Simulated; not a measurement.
# Zn47O48 at 3 levels of theory: results, times and hardware

The system is a supercell of composition Zn47O48 with a charge of −2 per cell. A run at the HSE06 level (95 atoms, 1×1×1 k mesh) finished in 14 s, on one NVIDIA H100 GPU and 4 threads of an AMD EPYC 7R13 (Zen 3), building on an earlier run. Every run below took under a minute.

Cell: 95 atoms, edges of 11.362, 11.362 and 10.588 Å, angles of 90°, 90° and 120°, 12.46 Å³ per atom. Single points with forces, run with an electronic-structure code. Settings: a 1×1×1 k mesh; no spin polarisation. Each one ran with one NVIDIA H100 GPU and 4 threads of an AMD EPYC 7R13 (Zen 3).
- PBE (plane waves to 420 eV with PAW (an earlier set); started from an earlier run): 1.8 s; gap 0.60 eV, largest force 0.023 eV/Å
- r²SCAN (plane waves to 500 eV with PAW (an earlier set)): 4.3 s; gap 1.01 eV, largest force 0.231 eV/Å
- HSE06 (plane waves to 420 eV with PAW (an earlier set); started from an earlier run; also populations and analysis of states): 14 s; gap 2.24 eV, largest force 0.264 eV/Å

No ratio to PBE is drawn for r²SCAN or HSE06, since the runs differ in settings. The gap is 1.64 eV wider with HSE06 than with PBE.

Each time is the wall time of a single run on a shared host, where other jobs can slow it. Other jobs may have used the GPU too. The program was a development build of December 2026, and later builds may differ in speed. Gaps lie between the cell's highest filled and lowest empty level on the k mesh. The results hold for the settings shown, and need not be converged.
